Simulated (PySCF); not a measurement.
TlCl: results and run times by method

TlCl has 2 atoms, and is taken here with a charge of +2 and with spin multiplicity 1. A run at the TPSSh level (44 basis functions) needed 0.70 s in PySCF, on 2 threads of an Arm Neoverse V2, building on an earlier run. Every run below took under ten seconds.

Neighbour distances: Tl–Cl 2.41 Å. Single points with forces, computed with PySCF 2.14.0. Settings: Tl def2-SVP with ECP60, Cl def2-SVP (44 functions); density fitting; started from an earlier run. Each run used 2 threads of an Arm Neoverse V2.

Method  Energy (hartree)  HOMO–LUMO gap (eV)  Wall time
PBE     −631.31793        –                   5.4 s
TPSS    −631.61681        0.05                0.90 s
HF      −629.99379        9.31                0.30 s
TPSSh   −631.60301        0.97                0.70 s

No ratio to PBE is drawn for TPSS or TPSSh, because of a start from an earlier run.

The TPSSh run was launched with:
    OMP_NUM_THREADS=2 python run.py

Times are wall-clock times, each measured once on a shared host, where other jobs can slow it. Results belong to these settings; their convergence is not shown here.
